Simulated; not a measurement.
# BNH4SCl2: results and run times by method

BNH4SCl2 has 9 atoms, and is taken here as neutral and with spin multiplicity 1. A geometry optimisation at the BHLYP/def2-SVP level (102 basis functions) took 31 s, on 2 threads of an Arm Neoverse V2.

Neighbour distances at the start include: B–Cl 1.77 Å, B–S 1.87 Å, B–N 1.38 Å, Cl–H 1.33 Å. No bond of normal length joins BNH3SCl and HCl, which come within 2.60 Å. Geometry optimisation, computed with an electronic-structure code. Settings: def2-SVP (102 functions). BHLYP took 31 s on 2 threads of an Arm Neoverse V2. Result: energy −1400.20686 hartree, dipole 2.35 D.

Neighbour distances at the start include: B–Cl 1.79 Å, B–S 1.88 Å, B–N 1.40 Å, Cl–H 1.34 Å. No bond of normal length joins BNH3SCl and HCl, which come within 2.59 Å. Geometry optimisation, computed with an electronic-structure code. Settings: cc-pVDZ (102 functions). PBE took 59 s on 2 threads of an Arm Neoverse V2. Result: energy −1400.08281 hartree, dipole 1.28 D.

The BHLYP/def2-SVP run was launched with `dft run input.yaml --threads 2 --pin off --max-ram 3072MiB --backend cpu --events-out ev --progress --plain --runs-dir out`.

Times are wall-clock times, each measured once on a shared host, where other jobs can slow it. The program was a development build of December 2026, and later builds may differ in speed. Unless noted, its times include a search for a lower state from other starts. Results belong to these settings; their convergence is not shown here.
